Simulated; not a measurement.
# C3H9BrOSi at 4 levels of theory: results, times and hardware

C3H9BrOSi (SMILES CC(C)O[SiH2]Br) has 15 atoms, and is taken here as neutral and with spin multiplicity 1. A run at the CCSD(T)/def2-SVP level (151 basis functions) took 46 s, on 4 threads of an Arm Neoverse V1.

Neighbour distances include: Si–Br 2.25 Å, Si–O 1.66 Å, C–O 1.44 Å, C–C 1.52 to 1.53 Å. Single points, computed with an electronic-structure code. Each run used 4 threads of an Arm Neoverse V1.

| Method | Basis | Energy (hartree) | Correlation energy (hartree) | HOMO–LUMO gap (eV) | Dipole (D) | Wall time | Notes |
| --- | --- | --- | --- | --- | --- | --- | --- |
| PBE0 | def2-SVPD (220 functions) | −3057.51706 | – | 8.26 | 1.81 | 8.4 s | also forces |
| MP2 | def2-TZVPP (340 functions) | −3056.40090 | −1.16101 | – | – | 12 s | 18 frozen orbitals |
| CCSD(T) | def2-SVP (151 functions) | −3055.62834 | −1.03297 | – | – | 46 s | 18 frozen orbitals |

No ratio to PBE0/def2-SVPD is drawn for MP2/def2-TZVPP or CCSD(T)/def2-SVP, since the runs differ in settings.

Another geometry was used too. Neighbour distances include: Si–Br 2.22 Å, Si–O 1.60 Å, C–O 1.41 Å, C–C 1.52 Å. Single point, computed with an electronic-structure code. Settings: def2-SVP (151 functions); no search from other starts. r²SCAN-D4 took 2.9 s on 4 threads of an Arm Neoverse V1. Result: energy −3057.99577 hartree.

The CCSD(T)/def2-SVP run was launched with `dft run input.yaml --threads 4 --pin off --max-ram 7830MiB --events-out events.jsonl --progress --plain --runs-dir runs`.

Times are wall-clock times, each measured once on a shared host, where other jobs can slow it. The program was a development build of December 2026, and later builds may differ in speed. Unless noted, its times include a search for a lower state from other starts. Results belong to these settings; their convergence is not shown here.
